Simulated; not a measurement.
# Timings for C2H6GaSb: RPBE and B3LYP

C2H6GaSb (SMILES [CH3][Sb]1[CH2][GaH]1) has 10 atoms, and is taken here as neutral and with spin multiplicity 3, which need not be its ground state. A run at the B3LYP/def2-TZVPP level (244 basis functions) took 12 s, on 4 threads of an Arm Neoverse V2.

Neighbour distances include: Ga–Sb 2.56 Å, C–Sb 2.18 to 2.26 Å, Ga–C 1.95 Å, Ga–H 1.55 Å. Single point, run with an electronic-structure code. Settings: def2-TZVP (196 functions); unrestricted; scalar-relativistic; core potential. RPBE took 18 s on 4 threads of an Arm Neoverse V2. Result: energy −2259.93850 hartree.

Another geometry was used too. Neighbour distances include: Ga–Sb 2.22 Å, C–Sb 1.88 to 2.19 Å, Ga–C 1.90 Å, Ga–H 1.58 Å. No bond of normal length joins C2H5GaSb and H, which come within 1.48 Å. The geometry need not be a minimum. Single point with forces, computed with an electronic-structure code. Settings: def2-TZVPP (244 functions); restricted open-shell; core potential. B3LYP took 12 s on 4 threads of an Arm Neoverse V2. Result: energy −2244.80532 hartree, dipole 1.68 D.

The B3LYP/def2-TZVPP run was launched with `dft run in.yaml --threads 4 --pin off --events-out ev --progress --plain --max-ram 10444MiB`.

Each time is the wall time of a single run on a host shared with other jobs, which makes it rough. The program was a development build of December 2026, and later builds may differ in speed. Unless noted, its times include a search for a lower state from other starts. Results belong to these settings; their convergence is not shown here.
